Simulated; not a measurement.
In32P31 at 2 levels of theory: results, times and hardware

The system is a supercell of composition In32P31. A run at the HSE06 level (63 atoms, 1×1×1 shifted k mesh) took 85 s, on one NVIDIA GB300 GPU and 8 threads of an Arm Neoverse V2.

Cell: 63 atoms, edges of 11.756 Å, angles of 90°, 25.79 Å³ per atom. Single point with forces, populations and analysis of states, computed with an electronic-structure code. Settings: plane waves to 420 eV with PAW; a 1×1×1 shifted k mesh; spin-polarised; symmetry off. HSE06 took 85 s on one NVIDIA GB300 GPU and 8 threads of an Arm Neoverse V2. Result: largest force 0.156 eV/Å.

At one k point in this cell, the results of HSE06 may be off.

Starting cell: 63 atoms, edges of 11.756 Å, angles of 90°, 25.79 Å³ per atom. Its atoms' positions may differ from those above. Relaxation of the atoms, computed with an electronic-structure code. Further output: populations. Settings: plane waves to 420 eV with PAW; a 1×1×1 shifted k mesh; spin-polarised; symmetry off. PBEsol took 9.5 s on one NVIDIA GB300 GPU and 8 threads of an Arm Neoverse V2. Result: gap 0.23 eV, net moment 1.00 μB.

The HSE06 run was launched with:
    dft run in.yaml --threads 8 --pin off --max-ram 118750MiB --runs-dir r --events-out ev --progress --plain --backend cuda --devices 0,

Each time is the wall time of a single run on a host shared with other jobs, which makes it rough. Other jobs may have used the GPU too. The program was a development build of December 2026, and later builds may differ in speed. With spin, its times can include a search for a lower state. Gaps lie between the cell's highest filled and lowest empty level on the k mesh. The results hold for the settings shown, and need not be converged.
